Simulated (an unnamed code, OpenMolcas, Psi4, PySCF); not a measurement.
SO2Cl2: results and run times by method

SO2Cl2 has 5 atoms, and is taken here with a charge of +1 and with spin multiplicity 2.

Neighbour distances: S–Cl 2.01 Å, S–O 1.42 Å. Single points, run with the unnamed code. Settings: cc-pVDZ (82 functions); unrestricted. Each one ran with 1 thread of an Intel Xeon Platinum 8259CL (Cascade Lake).

Method   Energy (hartree)  Correlation energy (hartree)  Wall time  Notes
PBE      −1467.87018       –                             31 s
SVWN5    −1463.18678       –                             21 s
r²SCAN   −1468.39137       –                             92 s
HF       −1465.70995       –                             59 s
HSE06    −1467.90706       –                             50 s
PBE0     −1467.93386       –                             35 s
ωB97M-V  −1468.41428       –                             3.4 min
B2PLYP   −1467.96449       –                             76 s       17 frozen orbitals
MP2      −1466.45464       −0.74469                      65 s       17 frozen orbitals
RPA@PBE  −1466.85059       −1.24344                      56 s       17 frozen orbitals

No ratio to PBE is drawn for the higher levels, because of searches for a lower state.

The geometry is the same as above. Single points, run with PySCF 2.14.0. Settings: cc-pVDZ (82 functions); unrestricted. Hardware for each run: 1 thread of an Arm Neoverse V1.

Method   Energy (hartree)  Correlation energy (hartree)  Notes
PBE      −1467.87018       –
r²SCAN   −1468.39136       –
PBE0     −1467.92500       –
B2PLYP   −1467.96070       –                             17 frozen orbitals
CCSD(T)  −1466.52791       −0.85071                      17 frozen orbitals

With matching settings and hardware, B2PLYP took about as long as PBE. No ratio to PBE is drawn for r²SCAN, PBE0 or CCSD(T), because of possibly different loads on the hosts. The T1 diagnostic reaches 0.056, so coupled cluster is less dependable here than usual.

The geometry is the same as above. Single points, computed with Psi4 1.11. Settings: unrestricted.

Method  Basis                   Energy (hartree)  Correlation energy (hartree)  Hardware                                             Notes
PBE     cc-pVDZ (82 functions)  −1467.87018       –                             1 thread, Intel Xeon Platinum 8259CL (Cascade Lake)  also forces
B3LYP   6-31G* (82 functions)   −1468.47531       –                             1 thread, AMD EPYC 9R45 (Zen 5)                      also forces
B2PLYP  cc-pVDZ (82 functions)  −1467.96088       –                             1 thread, Intel Xeon Platinum 8259CL (Cascade Lake)  17 frozen orbitals; density fitting for correlation
MP2     cc-pVDZ (82 functions)  −1466.47191       −0.79471                      1 thread, Intel Xeon Platinum 8259CL (Cascade Lake)  17 frozen orbitals
CCSD    cc-pVDZ (82 functions)  −1466.49301       −0.81580                      1 thread, Intel Xeon Platinum 8259CL (Cascade Lake)  17 frozen orbitals

MP2/cc-pVDZ gives 97 % of the correlation energy of CCSD/cc-pVDZ. The T1 diagnostic reaches 0.079, so coupled cluster is less dependable here than usual.

The geometry is the same as above. Single points, computed with OpenMolcas 26.06. Settings: cc-pVDZ (82 functions). Each run used 1 thread of an Arm Neoverse V1.

Method   Energy (hartree)  Notes
PBE      −1467.87018       unrestricted
r²SCAN   −1468.39135       unrestricted
HF       −1465.70557       unrestricted
PBE0     −1467.93386       unrestricted
CCSD(T)  −1466.53492       17 frozen orbitals; restricted open-shell

The CCSD(T)/cc-pVDZ (PySCF) run was launched with:
    OMP_NUM_THREADS=1 python calc.py

Times are wall-clock times, each measured once on a host shared with other jobs, which makes it rough. The unnamed code was a development build of December 2026, and later builds may differ in speed. Unless noted, its times include a search for a lower state from other starts. Results belong to these settings; their convergence is not shown here.
